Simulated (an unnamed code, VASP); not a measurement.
MgHg2O3: PBEsol and r²SCAN

The system is a crystal of composition MgHg2O3. A relaxation of cell and atoms at the r²SCAN+rVV10 level (6 atoms, 6×6×6 k mesh) finished in 55 min in VASP, with 1 MPI rank on an Intel Xeon.

Starting cell: 6 atoms, space group Cmmm, edges of 5.325, 5.325 and 3.752 Å, angles of 90°, 90° and 117.3°, 15.76 Å³ per atom. Relaxation of cell and atoms, computed with VASP 6.6.1. Settings: plane waves to 660 eV with PAW (Hg, Mg, O); a 6×6×6 k mesh; no spin polarisation. r²SCAN+rVV10 took 55 min with 1 MPI rank on an Intel Xeon. Result: relaxed volume 15.91 Å³/atom, no gap.

The time of r²SCAN+rVV10 includes a first relaxation with PBE, which took 15 min.

Starting cell: 6 atoms, space group Cmmm, edges of 5.331, 5.331 and 4.232 Å, angles of 90°, 90° and 118.5°, 17.63 Å³ per atom. Relaxation of cell and atoms, computed with the unnamed code. Further output: fields on a grid. Settings: plane waves to 420 eV with PAW; a 4×4×6 k mesh; no spin polarisation; PBEsol. Result: relaxed volume 15.76 Å³/atom, no gap.

Each step of the r²SCAN+rVV10 run was launched with:
    mpirun -np 1 vasp_std > vasp.out

Each time is the wall time of a single run on a shared host, where other jobs can slow it. The unnamed code was a development build of December 2026. Results belong to these settings; their convergence is not shown here.
